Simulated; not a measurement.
# CH6GeN2Si at 3 levels of theory: results, times and hardware

CH6GeN2Si (SMILES N#[C][GeH]([NH2])[SiH3]) has 11 atoms, and is taken here as neutral and with spin multiplicity 1. A run at the CCSD(T)/def2-SVP level (122 basis functions) took 17 s, on 2 threads of an Intel Xeon Platinum 8488C (Sapphire Rapids). Every run below took under a minute.

Neighbour distances include: Ge–Si 2.41 Å, Ge–N 1.84 Å, Ge–C 1.95 Å, C–N 1.16 Å. Single points, run with an electronic-structure code. Each run used 2 threads of an Intel Xeon Platinum 8488C (Sapphire Rapids).
- MP2 (def2-TZVPP, 267 functions; 17 frozen orbitals): 9.3 s; energy −2515.57473 hartree, correlation energy −0.93292 hartree
- CCSD(T) (def2-SVP, 122 functions; 17 frozen orbitals): 17 s; energy −2514.93770 hartree, correlation energy −0.84540 hartree

No ratio is drawn from the two times, since the runs differ in settings.

Another geometry was used too. Neighbour distances include: Ge–Si 2.37 Å, Ge–N 1.83 Å, Ge–C 1.93 Å, C–N 1.15 Å. Single point, computed with an electronic-structure code. Settings: def2-SVP (122 functions); no search from other starts. r²SCAN-D4 took 1.6 s on 2 threads of an Intel Xeon Platinum 8488C (Sapphire Rapids). Result: energy −2517.11765 hartree, HOMO–LUMO gap 5.02 eV.

The CCSD(T)/def2-SVP run was launched with `dft run input.yaml --threads 2 --pin off --max-ram 5220MiB --events-out events.jsonl --progress --plain --runs-dir runs`.

Each time is the wall time of a single run on a host shared with other jobs, which makes it rough. The times of the program are those of a development build of December 2026. Unless noted, its times include a search for a lower state from other starts. Results belong to these settings; their convergence is not shown here.
